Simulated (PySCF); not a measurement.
The cost of calculations on C7H10NPSi

C7H10NPSi (SMILES [SiH3]N=P12C=CC(C=C1)C=C2) has 20 atoms, and is taken here as neutral and with spin multiplicity 1. An NMR calculation at the PBE0/pcSseg-1 level (234 basis functions) finished in 57 s in PySCF, on 1 thread of an Intel Xeon Platinum 8375C (Ice Lake). Every run below took under five minutes.

Neighbour distances include: P–N 1.55 Å, Si–N 1.70 Å, C–P 1.82 to 1.84 Å, C–C 1.33 to 1.53 Å. NMR calculations, computed with PySCF 2.14.0 (with in-house routines). Settings: pcSseg-1 (234 functions); density fitting. Each one ran with 1 thread of an Intel Xeon Platinum 8375C (Ice Lake).

Method  Mean C shielding (ppm)  Mean H shielding (ppm)  HOMO–LUMO gap (eV)  Wall time  Notes
KT3     56.0                    25.21                   3.41                81 s
PBE0    45.6                    24.82                   5.77                57 s       continuum solvent, chloroform

No cost ratio is given, since the runs differ in settings.

Times are wall-clock times, each measured once on a shared host, where other jobs can slow it. The results hold for the settings shown, and need not be converged.
